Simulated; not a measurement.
# GdZn2 at 2 levels of theory: results, times and hardware

The system is a crystal of composition GdZn2. A relaxation of cell and atoms at the r²SCAN level (6 atoms, 10×10×10 k mesh) needed 9.3 min, on 4 threads of an Intel Xeon at 2.5 GHz (Skylake/Cascade Lake).

Starting cell: 6 atoms, space group Imma, edges of 5.666 Å, angles of 133.6°, 102° and 95.9°, 20.14 Å³ per atom. Relaxations of cell and atoms, run with an electronic-structure code. Further output: populations. Settings: a 10×10×10 k mesh; spin-polarised.
- PBE (plane waves to 420 eV with PAW): 3.8 min on 4 threads of an Arm Neoverse V2; relaxed volume 20.63 Å³/atom, no gap, net moment 14.75 μB
- r²SCAN (plane waves to 500 eV with PAW): 9.3 min on 4 threads of an Intel Xeon at 2.5 GHz (Skylake/Cascade Lake); relaxed volume 20.09 Å³/atom, no gap, net moment 15.58 μB

No ratio is drawn from the two times, since the runs differ in hardware and settings.

The r²SCAN run was launched with `dft run input.yaml --threads 4 --pin off --max-ram 8192MiB --backend cpu --events-out ev --progress --plain --runs-dir out`.

Each time is the wall time of a single run on a shared host, where other jobs can slow it. The times of the program are those of a development build of December 2026. With spin, its times can include a search for a lower state. Some runs may not have reached the lowest state. Results belong to these settings; their convergence is not shown here.
